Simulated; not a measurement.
What PBE and CCSD(T) cost for Li5H5

Li5H5 has 10 atoms, and is taken here with a charge of +1 and with spin multiplicity 2. A run at the CCSD(T)/def2-TZVPP level (165 basis functions) took 3.7 min, on 4 threads of an Arm Neoverse V2, building on an earlier run. Every run below took under five minutes.

Neighbour distances: Li–Li 2.49 to 2.67 Å, Li–H 1.70 to 1.93 Å. Single points, computed with an electronic-structure code. Settings: unrestricted; no search from other starts. Hardware for each run: 4 threads of an Arm Neoverse V2.

Method      Basis                       Energy (hartree)  Correlation energy (hartree)  Wall time  Notes
PBE-D4      def2-TZVP (100 functions)   −40.28599         –                             0.95 s     started from an earlier run
B97M-V      def2-TZVP (100 functions)   −40.57507         –                             4.3 s      started from an earlier run
r²SCAN-D4   def2-TZVP (100 functions)   −40.39059         –                             1.9 s      started from an earlier run
HF          6-31G (55 functions)        −39.95057         –                             0.20 s
B3LYP-D4    def2-TZVP (100 functions)   −40.48115         –                             1.2 s      started from an earlier run
r²SCANh-D4  def2-TZVP (100 functions)   −40.38899         –                             2.0 s      started from an earlier run
ωB97M-V     def2-TZVP (100 functions)   −40.34732         –                             6.0 s      started from an earlier run
B2PLYP      def2-TZVP (100 functions)   −40.36650         –                             1.4 s      no frozen orbitals; started from an earlier run
MP2         def2-TZVP (100 functions)   −40.23978         −0.25986                      0.35 s     no frozen orbitals; started from an earlier run
RPA@PBE     def2-TZVP (100 functions)   −40.54715         −0.58514                      1.5 s      no frozen orbitals; started from an earlier run
CCSD(T)     def2-TZVPP (165 functions)  −40.33251         −0.34689                      3.7 min    no frozen orbitals; started from an earlier run

No ratio to PBE-D4/def2-TZVP is drawn for the higher levels, because of different settings or a start from an earlier run.

The CCSD(T)/def2-TZVPP run was launched with:
    dft run in.yaml --threads 4 --pin off --events-out ev --progress --plain --max-ram 3916MiB

Each time is the wall time of a single run on a shared host, where other jobs can slow it. The program was a development build of December 2026, and later builds may differ in speed. The results hold for the settings shown, and need not be converged.
